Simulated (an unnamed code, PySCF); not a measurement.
# C10H18 at 2 levels of theory: results, times and hardware

C10H18 has 28 atoms, and is taken here with a charge of +1 and with spin multiplicity 2. A run at the PBE0-D3(BJ)-ATM/def2-TZVPP level (562 basis functions) took 20 s in the unnamed code, on one NVIDIA H100 GPU and 4 threads of an AMD EPYC 7R13 (Zen 3).

Neighbour distances: C–C 1.52 to 1.54 Å, C–H 1.10 to 1.11 Å. Single point, run with PySCF 2.14.0 (with in-house routines). Settings: ma-def2-SVP (270 functions); unrestricted; density fitting; ωB97X-D3(BJ). Result: energy −391.54078 hartree.

Another geometry was used too. Neighbour distances: C–C 1.31 to 1.80 Å, C–H 0.77 to 1.32 Å. The geometry need not be a minimum. Single point with forces, computed with the unnamed code. Settings: def2-TZVPP (562 functions); restricted open-shell. PBE0-D3(BJ)-ATM took 20 s on one NVIDIA H100 GPU and 4 threads of an AMD EPYC 7R13 (Zen 3). Result: energy −390.68423 hartree.

The PBE0-D3(BJ)-ATM/def2-TZVPP run was launched with `dft run in.yaml --threads 4 --pin off --events-out ev --progress --plain --max-ram 66560MiB --backend cuda --devices 0, --max-vram 37GiB`.

Times are wall-clock times, each measured once on a host shared with other jobs, which makes it rough. Other jobs may have used the GPU too. The times of the unnamed code are those of a development build of December 2026. Unless noted, its times include a search for a lower state from other starts. The results hold for the settings shown, and need not be converged.
